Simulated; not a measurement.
CHGaS: results and run times by method

CHGaS has 4 atoms, and is taken here with a charge of +1 and with spin multiplicity 4, which need not be its ground state. A run at the CCSDT(Q)/cc-pVDZ level (64 basis functions) took 2.3 min, on 1 thread of an Arm Neoverse V1. Every run below took under five minutes.

Neighbour distances: Ga–S 2.01 Å, Ga–C 1.85 Å, C–H 1.08 Å. Single points, computed with an electronic-structure code. Settings: unrestricted. Each run used 1 thread of an Arm Neoverse V1.

Method    Basis                    Energy (hartree)  Correlation energy (hartree)  Wall time  Notes
PBE       cc-pVDZ (64 functions)   −2360.76165       –                             13 s
r²SCAN    cc-pVDZ (64 functions)   −2361.22070       –                             79 s       also forces
HF        cc-pVDZ (64 functions)   −2358.85067       –                             5.5 s
B3LYP     cc-pVDZ (64 functions)   −2361.34325       –                             11 s
HSE06     cc-pVDZ (64 functions)   −2360.83314       –                             23 s
r²SCANh   cc-pVDZ (64 functions)   −2361.20867       –                             61 s
B2PLYP    cc-pVDZ (64 functions)   −2360.68548       –                             29 s       20 frozen orbitals
MP2       def2-SVP (69 functions)  −2358.69186       −0.21744                      5.5 s      20 frozen orbitals; no search from other starts; also forces
RPA@PBE   cc-pVDZ (64 functions)   −2359.23292       −0.42186                      18 s       20 frozen orbitals
CCSD(T)   cc-pVDZ (64 functions)   −2359.11413       −0.26346                      28 s       20 frozen orbitals; also forces
CCSDT(Q)  cc-pVDZ (64 functions)   −2359.11610       −0.26542                      2.3 min    20 frozen orbitals

No ratio to PBE/cc-pVDZ is drawn for the higher levels, because of different settings or searches for a lower state. CCSDT(Q)/cc-pVDZ lies 1.97 millihartree below CCSD(T)/cc-pVDZ.

The CCSDT(Q)/cc-pVDZ run was launched with:
    dft run in.yaml --threads 1 --pin off --events-out ev --progress --plain --max-ram 2393MiB

Times are wall-clock times, each measured once on a host shared with other jobs, which makes it rough. The times of the program are those of a development build of December 2026. Unless noted, its times include a search for a lower state from other starts. Results belong to these settings; their convergence is not shown here.
